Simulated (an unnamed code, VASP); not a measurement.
# Timings for InP: PBE, PBE0 and more

The system is a periodic cell of composition InP. A run at the PBE0 level (32 atoms, 1×1×1 k mesh) took 30 s in the unnamed code, on 8 threads of an Arm Neoverse V1.

Cell: 32 atoms, space group F-43m, edges of 10.233 Å, angles of 109.5°, 25.78 Å³ per atom. Single points with forces, computed with the unnamed code. Settings: no spin polarisation.

| Method | Basis | k mesh | Gap (eV) | Pressure (GPa) | Wall time | Hardware | Notes |
| --- | --- | --- | --- | --- | --- | --- | --- |
| PBE | PAW (an earlier set), 420 eV | 1×1×1 | 0.56 | – | 6.1 s | 1 × NVIDIA H100 + 2 threads, AMD EPYC 7R13 (Zen 3) |  |
| r²SCAN | PAW (an earlier set), 500 eV | 1×1×1 shifted | 2.64 | – | 8.7 s | 1 × NVIDIA H100 + 2 threads, AMD EPYC 7R13 (Zen 3) |  |
| PBE0 | PAW (an earlier set), 420 eV | 1×1×1 | 2.13 | −0.2 | 30 s | 8 threads, Arm Neoverse V1 | also stress |
| PBE0 | PAW (an earlier set), 420 eV | 1×1×1 | 2.13 | −0.2 | 16 s | 1 × NVIDIA H100 + 2 threads, AMD EPYC 7R13 (Zen 3) | also stress |

No ratio to PBE is drawn for r²SCAN, PBE0 (CPU) or PBE0 (GPU), since the runs differ in hardware or settings. The gap is 1.57 eV wider with PBE0 (CPU) than with PBE.

Another cell: 32 atoms, space group F-43m, edges of 10.232 Å, angles of 109.5°, 25.77 Å³ per atom. Single points, computed with VASP 6.6.1. Settings: no spin polarisation.

| Method | Basis | k mesh | Gap (eV) | Pressure (GPa) | Hardware | Notes |
| --- | --- | --- | --- | --- | --- | --- |
| PBE | PAW (In_d, P), 500 eV | 1×1×1 | – | 1.7 | 1 MPI rank, Intel Xeon Platinum 8481C (Sapphire Rapids) | also fields on a grid |
| r²SCAN | PAW (In_d, P), 550 eV | 1×1×1 shifted | 2.65 | 0.1 | 1 MPI rank, Intel Xeon 6975P-C (Granite Rapids) | symmetry off; also fields on a grid |
| HSE06 | PAW (In_d, P), 400 eV | 1×1×1 shifted | 3.15 | −0.3 | 1 MPI rank, Intel Xeon 6975P-C (Granite Rapids) | PRECFOCK = Fast; symmetry off |
| PBE0 | PAW (In_d, P), 400 eV | 1×1×1 | 2.25 | −0.6 | 1 × NVIDIA H100 + 1 MPI rank, AMD EPYC 7R13 (Zen 3) | PRECFOCK = Fast; also fields on a grid |

The PBE0 (unnamed code, CPU) run was launched with `dft run input.yaml --threads 8 --pin off --max-ram 18841MiB --backend cpu --events-out ev --progress --plain --runs-dir out`.

Times are wall-clock times, each measured once on a host shared with other jobs, which makes it rough. Other jobs may have used the GPU too. The unnamed code was a development build of December 2026, and later builds may differ in speed. Gaps are read on the k mesh, which can miss the band edges. The 1×1×1 mesh is coarse, and a denser one would cost more. The results hold for the settings shown, and need not be converged.
